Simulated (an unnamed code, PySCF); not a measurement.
# The cost of calculations on C2H13NSi3

C2H13NSi3 (SMILES CC[SiH2]N([SiH3])[SiH3]) has 19 atoms, and is taken here as neutral and with spin multiplicity 1. A run at the CCSD(T)/def2-SVP level (161 basis functions) took 34 s in the unnamed code, on 4 threads of an Arm Neoverse V1.

Neighbour distances include: Si–N 1.76 to 1.77 Å, Si–C 1.89 Å, C–C 1.54 Å, Si–H 1.49 to 1.50 Å. Single points, run with the unnamed code. Each one ran with 4 threads of an Arm Neoverse V1.
- MP2 (def2-TZVPP, 401 functions; 18 frozen orbitals): 13 s; energy −1005.66659 hartree, correlation energy −0.94797 hartree
- CCSD(T) (def2-SVP, 161 functions; 18 frozen orbitals): 34 s; energy −1005.13500 hartree, correlation energy −0.88205 hartree

No cost ratio is given, since the runs differ in settings.

Another geometry was used too. Neighbour distances include: Si–N 1.75 Å, Si–C 1.90 Å, C–C 1.52 Å, Si–H 1.46 to 1.47 Å. NMR calculation with field gradients and fields on a grid, run with PySCF 2.14.0 (with in-house routines). Settings: pcSseg-1 (188 functions); density fitting; PBE0. Result: mean C shielding 178.2 ppm, mean H shielding 28.36 ppm, HOMO–LUMO gap 7.44 eV.

Another geometry was used too. Neighbour distances include: Si–N 1.74 to 1.75 Å, Si–C 1.89 Å, C–C 1.52 Å, Si–H 1.46 to 1.47 Å. Single point, run with the unnamed code. Settings: def2-SVP (161 functions); no search from other starts. r²SCAN-D4 took 2.6 s on 4 threads of an Arm Neoverse V1. Result: energy −1006.78020 hartree.

The CCSD(T)/def2-SVP run was launched with `dft run input.yaml --threads 4 --pin off --max-ram 7830MiB --events-out events.jsonl --progress --plain --runs-dir runs`.

Each time is the wall time of a single run on a host shared with other jobs, which makes it rough. The unnamed code was a development build of December 2026, and later builds may differ in speed. Unless noted, its times include a search for a lower state from other starts. Results belong to these settings; their convergence is not shown here.
